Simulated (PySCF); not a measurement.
What BP86 and PBE0 cost for C6H13BCl

C6H13BCl (SMILES CC(C)[BH2-]CC=CCl) has 21 atoms, and is taken here with a charge of −1 and with spin multiplicity 1. An NMR calculation at the PBE0/pcSseg-1 level (208 basis functions) took 41 s in PySCF, on 1 thread of an Intel Xeon Platinum 8488C (Sapphire Rapids). Every run below took under a minute.

Neighbour distances include: C–Cl 1.75 Å, C–C 1.33 to 1.53 Å, B–C 1.66 to 1.69 Å, C–H 1.08 to 1.10 Å. NMR calculation, run with PySCF 2.14.0 (with in-house routines). Settings: pcSseg-1 (208 functions); density fitting. PBE0 took 41 s on 1 thread of an Intel Xeon Platinum 8488C (Sapphire Rapids). Result: mean C shielding 122.2 ppm, mean H shielding 30.11 ppm, HOMO–LUMO gap 6.51 eV.

Another geometry was used too. Neighbour distances include: C–Cl 1.76 Å, C–C 1.33 to 1.54 Å, B–C 1.65 to 1.68 Å, C–H 1.08 to 1.10 Å. Single point, run with PySCF 2.14.0 (with in-house routines). Settings: def2-SVP (181 functions); density fitting. BP86 took 28 s on 1 thread of an Intel Xeon Platinum 8488C (Sapphire Rapids). Result: energy −721.22063 hartree, HOMO–LUMO gap 4.52 eV.

Each time is the wall time of a single run on a shared host, where other jobs can slow it. The results hold for the settings shown, and need not be converged.
